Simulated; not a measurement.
# How long does r²SCAN take for C2H3AlGe?

C2H3AlGe (SMILES [AlH2][CH]=[C]=[Ge]) has 7 atoms, and is taken here as neutral and with spin multiplicity 1. A run at the r²SCAN-D4/def2-SVP level (93 basis functions) took 1.3 s, on 2 threads of an Arm Neoverse V2. Every run below took under ten seconds.

Neighbour distances include: Ge–C 1.81 Å, Al–C 1.99 Å, C–C 1.32 Å, Al–H 1.55 to 1.56 Å. Single points, computed with an electronic-structure code. Each one ran with 2 threads of an Arm Neoverse V2.

| Method | Basis | Energy (hartree) | Wall time | Notes |
| --- | --- | --- | --- | --- |
| r²SCAN-D4 | def2-SVP (93 functions) | −2396.85436 | 1.3 s | no search from other starts |
| HF | STO-3G (40 functions) | −2367.15050 | 0.14 s |  |

No ratio is drawn from the two times, since the runs differ in settings.

The r²SCAN-D4/def2-SVP run was launched with `dft run input.yaml --threads 2 --pin off --max-ram 4350MiB --events-out events.jsonl --progress --plain --runs-dir runs`.

Each time is the wall time of a single run on a host shared with other jobs, which makes it rough. The times of the program are those of a development build of December 2026. Unless noted, its times include a search for a lower state from other starts. Results belong to these settings; their convergence is not shown here.
